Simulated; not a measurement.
# BPH5OF: results and run times by method

BPH5OF has 9 atoms, and is taken here as neutral and with spin multiplicity 1. A geometry optimisation at the PBE0-D4/6-31G* level (74 basis functions) finished in 32 s, on 1 thread of an Arm Neoverse V1.

Neighbour distances at the start include: B–P 1.92 Å, B–F 1.32 Å, P–H 1.42 Å, O–H 0.97 to 0.98 Å. No bond of normal length joins BPH3F and H2O, which come within 2.60 Å. Geometry optimisation, run with an electronic-structure code. Settings: 6-31G* (74 functions). PBE0-D4 took 32 s on 1 thread of an Arm Neoverse V1. Result: energy −543.94704 hartree, dipole 3.65 D.

Neighbour distances at the start include: B–P 1.92 Å, B–F 1.33 Å, P–H 1.42 Å, O–H 0.97 to 0.99 Å. No bond of normal length joins BPH3F and H2O, which come within 2.60 Å. Geometry optimisation, computed with an electronic-structure code. Settings: 6-31G* (74 functions). r²SCAN-D4 took 27 s on 2 threads of an Arm Neoverse V2. Result: energy −544.15984 hartree, dipole 3.50 D.

The PBE0-D4 run was launched with `dft run input.yaml --threads 1 --pin off --max-ram 2048MiB --backend cpu --events-out ev --progress --plain --runs-dir out`.

Each time is the wall time of a single run on a host shared with other jobs, which makes it rough. The times of the program are those of a development build of December 2026. Unless noted, its times include a search for a lower state from other starts. The results hold for the settings shown, and need not be converged.
